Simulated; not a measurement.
# Timings for MgEuCd2: PBE and r²SCAN

The system is a crystal of composition MgEuCd2. A relaxation of cell and atoms at the r²SCAN level (4 atoms, 12×12×12 k mesh) needed 4.5 min, on 1 thread of an Arm Neoverse V2. Every run below took under five minutes.

Starting cell: 4 atoms, space group Fm-3m, edges of 5.219 Å, angles of 60°, 25.13 Å³ per atom. Relaxations of cell and atoms, computed with an electronic-structure code. Further output: populations. Settings: a 12×12×12 k mesh; spin-polarised. Each run used 1 thread of an Arm Neoverse V2.
- PBE (plane waves to 420 eV with PAW): 1.9 min; relaxed volume 25.46 Å³/atom, no gap, net moment 7.01 μB
- r²SCAN (plane waves to 500 eV with PAW): 4.5 min; relaxed volume 24.93 Å³/atom, no gap, net moment 7.07 μB

No ratio is drawn from the two times, since the runs differ in settings.

The r²SCAN run was launched with `dft run input.yaml --threads 1 --pin off --max-ram 2560MiB --backend cpu --events-out ev --progress --plain --runs-dir out`.

Times are wall-clock times, each measured once on a shared host, where other jobs can slow it. The program was a development build of December 2026, and later builds may differ in speed. With spin, its times can include a search for a lower state. Some runs may not have reached the lowest state. The results hold for the settings shown, and need not be converged.
